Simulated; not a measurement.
How long does PBE0 take for NH2SeBr?

NH2SeBr (SMILES N[Se]Br) has 5 atoms, and is taken here as neutral and with spin multiplicity 3, which need not be its ground state. A run at the PBE0/def2-TZVPD level (169 basis functions) needed 18 s, on 2 threads of an Intel Xeon at 2.5 GHz (Skylake/Cascade Lake). Every run below took under a minute.

Neighbour distances: Se–Br 2.36 Å, N–Se 1.79 Å, N–H 1.01 Å. Single point, computed with an electronic-structure code. Settings: def2-TZVPD (169 functions); unrestricted. PBE0 took 18 s on 2 threads of an Intel Xeon at 2.5 GHz (Skylake/Cascade Lake). Result: energy −5030.96501 hartree.

Another geometry was used too. Neighbour distances: Se–Br 2.33 Å, N–Se 1.79 Å, N–H 1.01 Å. Single point, computed with an electronic-structure code. Settings: def2-SVP (88 functions); unrestricted; no search from other starts. r²SCAN-D4 took 3.3 s on 2 threads of an Intel Xeon at 2.5 GHz (Skylake/Cascade Lake). Result: energy −5030.88128 hartree.

The PBE0/def2-TZVPD run was launched with:
    dft run input.yaml --threads 2 --pin off --max-ram 4350MiB --events-out events.jsonl --progress --plain --runs-dir runs

Times are wall-clock times, each measured once on a shared host, where other jobs can slow it. The times of the program are those of a development build of December 2026. Unless noted, its times include a search for a lower state from other starts. Results belong to these settings; their convergence is not shown here.
